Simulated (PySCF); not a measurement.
What HF and B3LYP cost for HoOCl

HoOCl has 3 atoms, and is taken here as neutral and with spin multiplicity 1. A run at the B3LYP level (65 basis functions) needed 1.8 s in PySCF, on 2 threads of an Arm Neoverse V1, building on an earlier run. Every run below took under ten seconds.

Neighbour distances: Ho–Cl 2.50 Å, Ho–O 1.81 Å. Single points with forces, run with PySCF 2.14.0. Settings: Ho lcecp-1-SVP with ECP56, O def2-SVP, Cl def2-SVP (65 functions); density fitting; 10 f electrons in the core, outside the multiplicity; started from an earlier run. Each run used 2 threads of an Arm Neoverse V1.

Method  Energy (hartree)  HOMO–LUMO gap (eV)  Dipole (D)  Wall time
HF      −571.46626        9.66                8.71        1.1 s
B3LYP   −573.00827        3.80                7.29        1.8 s

No ratio is drawn from the two times, because of a start from an earlier run.

The B3LYP run was launched with:
    OMP_NUM_THREADS=2 python run.py

Times are wall-clock times, each measured once on a shared host, where other jobs can slow it. The results hold for the settings shown, and need not be converged.
